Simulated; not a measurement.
# Zn3O3 at 4 levels of theory: results, times and hardware

Zn3O3 has 6 atoms, and is taken here with a charge of +1 and with spin multiplicity 2. A run at the CCSD(T)/def2-SVP level (135 basis functions) needed 1.7 min, on 4 threads of an Arm Neoverse V2, building on an earlier run. Every run below took under five minutes.

Neighbour distances: Zn–Zn 2.61 Å, Zn–O 1.81 Å. Single points, run with an electronic-structure code. Settings: unrestricted; no search from other starts. Each one ran with 4 threads of an Arm Neoverse V2.
- PBE-D4 (def2-TZVP, 237 functions; started from an earlier run): 10 s; energy −5562.65548 hartree
- HF (def2-TZVP, 237 functions; started from an earlier run): 16 s; energy −5557.79775 hartree
- PBE0-D4 (def2-TZVP, 237 functions): 24 s; energy −5562.66603 hartree
- CCSD(T) (def2-SVP, 135 functions; 30 frozen orbitals; started from an earlier run): 1.7 min; energy −5558.19236 hartree, correlation energy −1.41381 hartree

No ratio to PBE-D4/def2-TZVP is drawn for PBE0-D4/def2-TZVP or CCSD(T)/def2-SVP, since the runs differ in settings.

The CCSD(T)/def2-SVP run was launched with `dft run in.yaml --threads 4 --pin off --events-out ev --progress --plain --max-ram 4787MiB`.

Each time is the wall time of a single run on a shared host, where other jobs can slow it. The program was a development build of December 2026, and later builds may differ in speed. Results belong to these settings; their convergence is not shown here.
